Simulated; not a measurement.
SnO2: results and run times by method

The system is a crystal of composition SnO2. A run at the HSE06 level (12 atoms, 4×4×4 k mesh) finished in 74 s, on one NVIDIA H100 GPU and 2 threads of an AMD EPYC 7R13 (Zen 3).

Cell: 12 atoms, space group Pbcn, edges of 4.731, 5.744 and 5.238 Å, angles of 90°, 11.86 Å³ per atom. Single points with forces, stress and bands on a path, computed with an electronic-structure code. Settings: no spin polarisation. Each run used one NVIDIA H100 GPU and 2 threads of an AMD EPYC 7R13 (Zen 3).

Method  Basis        k mesh  Gap (eV)  Pressure (GPa)  Largest force (eV/Å)  Wall time  Notes
PBE     PAW, 420 eV  6×4×6   1.41      7.9             0.117                 2.8 s
r²SCAN  PAW, 500 eV  6×4×6   2.08      0.0             0.002                 3.4 s      also fields on a grid
HSE06   PAW, 420 eV  4×4×4   3.13      −1.5            0.063                 74 s
PBE0    PAW, 420 eV  4×4×4   3.84      −1.6            0.062                 78 s

No ratio to PBE is drawn for r²SCAN, HSE06 or PBE0, since the runs differ in settings.

Starting cell: 12 atoms, space group Pbcn, edges of 4.735, 5.751 and 5.247 Å, angles of 90°, 11.91 Å³ per atom. Relaxations of cell and atoms, computed with an electronic-structure code. Settings: a 6×6×6 k mesh; no spin polarisation.

Method      Basis                         Relaxed volume (Å³/atom)  Gap (eV)  Wall time  Hardware                                                Notes
PBE-D3(BJ)  PAW (an earlier set), 420 eV  12.12                     1.18      24 s       8 threads, Intel Xeon Platinum 8488C (Sapphire Rapids)
r²SCAN      PAW (an earlier set), 500 eV  11.86                     2.10      23 s       8 threads, Intel Xeon 6975P-C (Granite Rapids)          also fields on a grid

No ratio is drawn from the two times, since the runs differ in hardware and settings.

The r²SCAN (relaxation) run was launched with:
    dft run input.yaml --threads 8 --pin off --max-ram 22528MiB --backend cpu --events-out ev --progress --plain --runs-dir out

Each time is the wall time of a single run on a host shared with other jobs, which makes it rough. Other jobs may have used the GPU too. The times of the program are those of a development build of December 2026. Gaps are read on the k mesh, which can miss the band edges. Results belong to these settings; their convergence is not shown here.
